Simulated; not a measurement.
# CH7Si2 at 6 levels of theory: results, times and hardware

CH7Si2 (SMILES [SiH3][CH-][SiH3]) has 10 atoms, and is taken here with a charge of −1 and with spin multiplicity 1. A run at the CCSD(T)/def2-TZVPPD level (252 basis functions) needed 7.5 min, on 2 threads of an Arm Neoverse V2. Every run below took under ten minutes.

Neighbour distances: Si–C 1.78 Å, Si–H 1.50 to 1.53 Å, C–H 1.09 Å. Single points, run with an electronic-structure code. Settings: def2-TZVPPD (252 functions). Each run used 2 threads of an Arm Neoverse V2.

| Method | Energy (hartree) | Correlation energy (hartree) | HOMO–LUMO gap (eV) | Wall time | Notes |
| --- | --- | --- | --- | --- | --- |
| PBE-D4 | −620.96898 | – | – | 2.9 s |  |
| r²SCAN-D4 | −621.25143 | – | – | 5.5 s |  |
| B3LYP-D4 | −621.39963 | – | – | 3.9 s |  |
| PBE0-D4 | −621.03701 | – | 4.16 | 3.4 s |  |
| ωB97M-V | −621.24842 | – | – | 12 s |  |
| CCSD(T) | −620.34477 | −0.52779 | – | 7.5 min | 11 frozen orbitals |

On like hardware and at like settings, r²SCAN-D4 took about 1.9 times as long as PBE-D4, ωB97M-V about 4.2 times and CCSD(T) about 160 times.

The CCSD(T) run was launched with `dft run in.yaml --threads 2 --pin off --events-out ev --progress --plain --max-ram 4352MiB`.

Times are wall-clock times, each measured once on a shared host, where other jobs can slow it. The program was a development build of December 2026, and later builds may differ in speed. Unless noted, its times include a search for a lower state from other starts. Results belong to these settings; their convergence is not shown here.
